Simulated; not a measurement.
# What HF and r²SCAN cost for AlSi2H2F

AlSi2H2F (SMILES F[SiH]1[AlH][Si]1) has 6 atoms, and is taken here as neutral and with spin multiplicity 1. A run at the r²SCAN-D4/def2-SVP level (78 basis functions) finished in 5.4 s, on 1 thread of an AMD EPYC (Zen 3). Every run below took under ten seconds.

Neighbour distances include: Si–Si 2.25 Å, Al–Si 2.35 to 2.82 Å, Si–F 1.66 Å, Si–H 1.48 Å. Single points, computed with an electronic-structure code. Each one ran with 1 thread of an AMD EPYC (Zen 3).
- r²SCAN-D4 (def2-SVP, 78 functions; no search from other starts): 5.4 s; energy −921.97245 hartree
- HF (STO-3G, 34 functions): 1.2 s; energy −909.22268 hartree

No cost ratio is given, since the runs differ in settings.

The r²SCAN-D4/def2-SVP run was launched with `dft run input.yaml --threads 1 --pin off --max-ram 2610MiB --events-out events.jsonl --progress --plain --runs-dir runs`.

Each time is the wall time of a single run on a host shared with other jobs, which makes it rough. The times of the program are those of a development build of December 2026. Unless noted, its times include a search for a lower state from other starts. The results hold for the settings shown, and need not be converged.
